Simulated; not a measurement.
# The cost of calculations on Ge2H4O

Ge2H4O (SMILES [OH][Ge][GeH3]) has 7 atoms, and is taken here as neutral and with spin multiplicity 1. A run at the CCSD(T)/def2-TZVP level (151 basis functions) finished in 93 s, on 1 thread of an Intel Xeon at 2.7 GHz. Every run below took under five minutes.

Neighbour distances: Ge–Ge 2.53 Å, Ge–O 1.77 Å, Ge–H 1.52 Å, O–H 0.96 Å. Single points, computed with an electronic-structure code. Each run used 1 thread of an Intel Xeon at 2.7 GHz.

| Method | Basis | Energy (hartree) | HOMO–LUMO gap (eV) | Wall time | Notes |
| --- | --- | --- | --- | --- | --- |
| r²SCAN-D4 | def2-SVP (98 functions) | −4230.99574 | 2.35 | 2.3 s | no search from other starts |
| HF | STO-3G (45 functions) | −4179.66049 | – | 0.63 s |  |

No cost ratio is given, since the runs differ in settings.

Another geometry was used too. Neighbour distances: Ge–Ge 2.55 Å, Ge–O 1.82 Å, Ge–H 1.55 to 1.56 Å, O–H 0.97 Å. Single point, run with an electronic-structure code. Settings: def2-TZVP (151 functions). CCSD(T) (19 frozen orbitals) took 93 s on 1 thread of an Intel Xeon at 2.7 GHz. Result: energy −4228.73092 hartree, correlation energy −0.77253 hartree.

The CCSD(T)/def2-TZVP run was launched with `dft run input.yaml --threads 1 --pin off --max-ram 2610MiB --events-out events.jsonl --progress --plain --runs-dir runs`.

Each time is the wall time of a single run on a shared host, where other jobs can slow it. The times of the program are those of a development build of December 2026. Unless noted, its times include a search for a lower state from other starts. Results belong to these settings; their convergence is not shown here.
